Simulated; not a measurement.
# Si2H6OClF3 at 12 levels of theory: results, times and hardware

Si2H6OClF3 has 13 atoms, and is taken here as neutral and with spin multiplicity 1. A run at the CCSD(T)/def2-TZVPP level (334 basis functions) took 27 s, on one NVIDIA H100 GPU and 2 threads of an AMD EPYC 7R13 (Zen 3). Every run below took under a minute.

Neighbour distances: Si–Cl 2.01 Å, Si–F 1.56 to 1.57 Å, Si–H 1.48 to 1.49 Å, O–H 0.96 Å. No bond of normal length joins SiClF3, SiH4 and H2O, which come within 2.07 Å. The geometry need not be a minimum. Single points, computed with an electronic-structure code.

| Method | Basis | Energy (hartree) | Correlation energy (hartree) | HOMO–LUMO gap (eV) | Wall time | Hardware | Notes |
| --- | --- | --- | --- | --- | --- | --- | --- |
| BLYP-D4 | def2-TZVPP (334 functions) | −1417.96959 | – | – | 10 s | 1 × NVIDIA H100 + 2 threads, AMD EPYC 7R13 (Zen 3) |  |
| PBE-D4 | def2-TZVPP (334 functions) | −1417.14342 | – | – | 9.6 s | 1 × NVIDIA H100 + 2 threads, AMD EPYC 7R13 (Zen 3) |  |
| B97M-V | def2-TZVPP (334 functions) | −1417.60709 | – | – | 6.0 s | 1 × NVIDIA H100 + 2 threads, AMD EPYC 7R13 (Zen 3) |  |
| r²SCAN-D4 | def2-TZVPP (334 functions) | −1417.76501 | – | – | 9.5 s | 1 × NVIDIA H100 + 2 threads, AMD EPYC 7R13 (Zen 3) |  |
| HF | STO-3G (53 functions) | −1397.30183 | – | – | 0.45 s | 2 threads, AMD EPYC 7R13 (Zen 3) |  |
| B3LYP-D4 | def2-TZVPP (334 functions) | −1418.08277 | – | – | 11 s | 1 × NVIDIA H100 + 2 threads, AMD EPYC 7R13 (Zen 3) |  |
| PBE0-D4 | def2-TZVPP (334 functions) | −1417.24215 | – | 9.48 | 5.5 s | 1 × NVIDIA H100 + 2 threads, AMD EPYC 7R13 (Zen 3) |  |
| ωB97M-V | def2-TZVPP (334 functions) | −1417.83729 | – | – | 14 s | 1 × NVIDIA H100 + 2 threads, AMD EPYC 7R13 (Zen 3) |  |
| B2PLYP | def2-TZVPP (334 functions) | −1417.43034 | – | – | 15 s | 1 × NVIDIA H100 + 2 threads, AMD EPYC 7R13 (Zen 3) | 19 frozen orbitals |
| MP2 | def2-QZVPP (618 functions) | −1416.14684 | −1.58765 | – | 17 s | 1 × NVIDIA H100 + 2 threads, AMD EPYC 7R13 (Zen 3) | 19 frozen orbitals |
| RPA@PBE | def2-TZVPP (334 functions) | −1416.71219 | −2.29787 | – | 19 s | 1 × NVIDIA H100 + 2 threads, AMD EPYC 7R13 (Zen 3) | 19 frozen orbitals |
| CCSD(T) | def2-TZVPP (334 functions) | −1416.05853 | −1.54959 | – | 27 s | 1 × NVIDIA H100 + 2 threads, AMD EPYC 7R13 (Zen 3) | 19 frozen orbitals |

No ratio to PBE-D4/def2-TZVPP is drawn for the higher levels, because of different settings or a GPU on a shared host. A busy host probably lengthened several of these runs.

The CCSD(T)/def2-TZVPP run was launched with `dft run in.yaml --threads 2 --pin off --events-out ev --progress --plain --max-ram 32768MiB --backend cuda --devices 0, --max-vram 18GiB`.

Each time is the wall time of a single run on a shared host, where other jobs can slow it. Other jobs may have used the GPU too. The times of the program are those of a development build of December 2026. Unless noted, its times include a search for a lower state from other starts. The results hold for the settings shown, and need not be converged.
